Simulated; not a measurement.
The cost of calculations on C5H3BrO2

C5H3BrO2 (SMILES O=c1occcc1Br) has 11 atoms, and is taken here as neutral and with spin multiplicity 1. A run at the CCSD(T)/def2-SVP level (145 basis functions) needed 36 s, on 4 threads of an Arm Neoverse V2. Every run below took under a minute.

Neighbour distances: C–Br 1.88 Å, C–O 1.21 to 1.43 Å, C–C 1.37 to 1.47 Å, C–H 1.10 Å. Single points, computed with an electronic-structure code. Each one ran with 4 threads of an Arm Neoverse V2.

Method   Basis                       Energy (hartree)  Correlation energy (hartree)  Wall time  Notes
MP2      def2-TZVPP (307 functions)  −2914.83844       −1.51087                      8.1 s      16 frozen orbitals
CCSD(T)  def2-SVP (145 functions)    −2913.92417       −1.30674                      36 s       16 frozen orbitals

No cost ratio is given, since the runs differ in settings.

Another geometry was used too. Neighbour distances: C–Br 1.88 Å, C–O 1.20 to 1.38 Å, C–C 1.35 to 1.46 Å, C–H 1.08 Å. Single point, run with an electronic-structure code. Settings: def2-SVP (145 functions); no search from other starts. r²SCAN-D4 took 1.8 s on 4 threads of an Arm Neoverse V2. Result: energy −2916.16868 hartree.

The CCSD(T)/def2-SVP run was launched with:
    dft run input.yaml --threads 4 --pin off --max-ram 7830MiB --events-out events.jsonl --progress --plain --runs-dir runs

Each time is the wall time of a single run on a host shared with other jobs, which makes it rough. The times of the program are those of a development build of December 2026. Unless noted, its times include a search for a lower state from other starts. Results belong to these settings; their convergence is not shown here.
